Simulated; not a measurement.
# How long does r²SCAN take for AlSbNH5O?

AlSbNH5O has 9 atoms, and is taken here as neutral and with spin multiplicity 1. A run at the r²SCAN-D4/def2-SVP level (97 basis functions) took 2.0 s, on 2 threads of an Intel Xeon Platinum 8259CL (Cascade Lake). Every run below took under ten seconds.

Neighbour distances include: Al–Sb 3.17 Å, Sb–O 2.45 Å, Sb–N 2.18 Å, Al–O 1.73 Å. Single points, run with an electronic-structure code. Each one ran with 2 threads of an Intel Xeon Platinum 8259CL (Cascade Lake).
- r²SCAN-D4 (def2-SVP, 97 functions; no search from other starts; core potential): 2.0 s; energy −615.52087 hartree, HOMO–LUMO gap 0.70 eV
- HF (STO-3G, 51 functions): 0.65 s; energy −6620.91979 hartree

No cost ratio is given, since the runs differ in settings.

The r²SCAN-D4/def2-SVP run was launched with `dft run input.yaml --threads 2 --pin off --max-ram 4350MiB --events-out events.jsonl --progress --plain --runs-dir runs`.

Each time is the wall time of a single run on a host shared with other jobs, which makes it rough. The program was a development build of December 2026, and later builds may differ in speed. Unless noted, its times include a search for a lower state from other starts. The results hold for the settings shown, and need not be converged.
